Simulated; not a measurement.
# Si2NH5F3: results and run times by method

Si2NH5F3 (SMILES [NH3+][SiH2][Si](F)(F)F) has 11 atoms, and is taken here with a charge of +1 and with spin multiplicity 1. A run at the CCSD(T)/def2-SVP level (117 basis functions) needed 19 s, on 2 threads of an Arm Neoverse V1.

Neighbour distances include: Si–Si 2.34 Å, Si–F 1.59 to 1.62 Å, Si–N 1.93 Å, Si–H 1.48 Å. Single points, run with an electronic-structure code. Hardware for each run: 2 threads of an Arm Neoverse V1.

| Method | Basis | Energy (hartree) | Correlation energy (hartree) | Wall time | Notes |
| --- | --- | --- | --- | --- | --- |
| MP2 | def2-TZVPP (278 functions) | −934.91833 | −1.19337 | 9.0 s | 14 frozen orbitals |
| CCSD(T) | def2-SVP (117 functions) | −934.01875 | −0.97362 | 19 s | 14 frozen orbitals |

No cost ratio is given, since the runs differ in settings.

Another geometry was used too. Neighbour distances include: Si–Si 2.31 Å, Si–F 1.57 to 1.58 Å, Si–N 1.96 Å, Si–H 1.46 Å. Single point, run with an electronic-structure code. Settings: def2-SVP (117 functions); no search from other starts. r²SCAN-D4 took 2.5 s on 2 threads of an Arm Neoverse V1. Result: energy −935.54614 hartree.

The CCSD(T)/def2-SVP run was launched with `dft run input.yaml --threads 2 --pin off --max-ram 4350MiB --events-out events.jsonl --progress --plain --runs-dir runs`.

Each time is the wall time of a single run on a shared host, where other jobs can slow it. The times of the program are those of a development build of December 2026. Unless noted, its times include a search for a lower state from other starts. The results hold for the settings shown, and need not be converged.
